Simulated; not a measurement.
# What HF and r²SCAN cost for C6H7ClN2

C6H7ClN2 (SMILES C=Cc1cn(C)c(Cl)n1) has 16 atoms, and is taken here as neutral and with spin multiplicity 1. A run at the r²SCAN-D4/def2-SVP level (165 basis functions) took 2.7 s, on 4 threads of an Arm Neoverse V1. Every run below took under ten seconds.

Neighbour distances: C–Cl 1.70 Å, C–N 1.30 to 1.44 Å, C–C 1.33 to 1.44 Å, C–H 1.07 to 1.09 Å. Single points, run with an electronic-structure code. Hardware for each run: 4 threads of an Arm Neoverse V1.

| Method | Basis | Energy (hartree) | Wall time | Notes |
| --- | --- | --- | --- | --- |
| r²SCAN-D4 | def2-SVP (165 functions) | −801.91093 | 2.7 s | no search from other starts |
| HF | STO-3G (56 functions) | −790.50679 | 0.28 s |  |

No ratio is drawn from the two times, since the runs differ in settings.

The r²SCAN-D4/def2-SVP run was launched with `dft run input.yaml --threads 4 --pin off --max-ram 7830MiB --events-out events.jsonl --progress --plain --runs-dir runs`.

Times are wall-clock times, each measured once on a shared host, where other jobs can slow it. The times of the program are those of a development build of December 2026. Unless noted, its times include a search for a lower state from other starts. Results belong to these settings; their convergence is not shown here.
